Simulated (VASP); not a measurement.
The cost of calculations on RbCeO2

The system is a crystal of composition RbCeO2. A run at the r²SCAN level (4 atoms, 6×6×6 k mesh) needed 4.0 min in VASP, with 1 MPI rank on an Intel Xeon Platinum 8488C (Sapphire Rapids).

Cell: 4 atoms, space group R-3m, edges of 6.920 Å, angles of 30.9°, 19.34 Å³ per atom. Single point with forces, stress, populations and field gradients, run with VASP 6.6.1. Settings: plane waves to 520 eV with PAW (Ce, O, Rb_sv); a 10×10×10 k mesh; spin-polarised. PBE took 30 min with 1 MPI rank on an Intel Xeon Platinum 8488C (Sapphire Rapids). Result: no gap, pressure −0.1 GPa, largest force 0.013 eV/Å, net moment 1.00 μB.

Another cell: 4 atoms, space group R-3m, edges of 3.587, 3.587 and 6.979 Å, angles of 75.1°, 104.9° and 120°, 18.57 Å³ per atom. Single point with forces, stress and populations, computed with VASP 6.6.1. Settings: plane waves to 520 eV with PAW (Ce, O, Rb_sv); a 6×6×6 k mesh; no spin polarisation. r²SCAN took 4.0 min with 1 MPI rank on an Intel Xeon Platinum 8488C (Sapphire Rapids). Result: no gap, pressure 2.9 GPa, largest force 0.658 eV/Å.

The forces show that the atoms are well away from equilibrium. The time of r²SCAN includes a first step with PBE, which took 46 s.

Each step of the r²SCAN run was launched with:
    mpirun -np 1 vasp_std > vasp.out

Each time is the wall time of a single run on a shared host, where other jobs can slow it. Some runs may not have reached the lowest state. The results hold for the settings shown, and need not be converged.
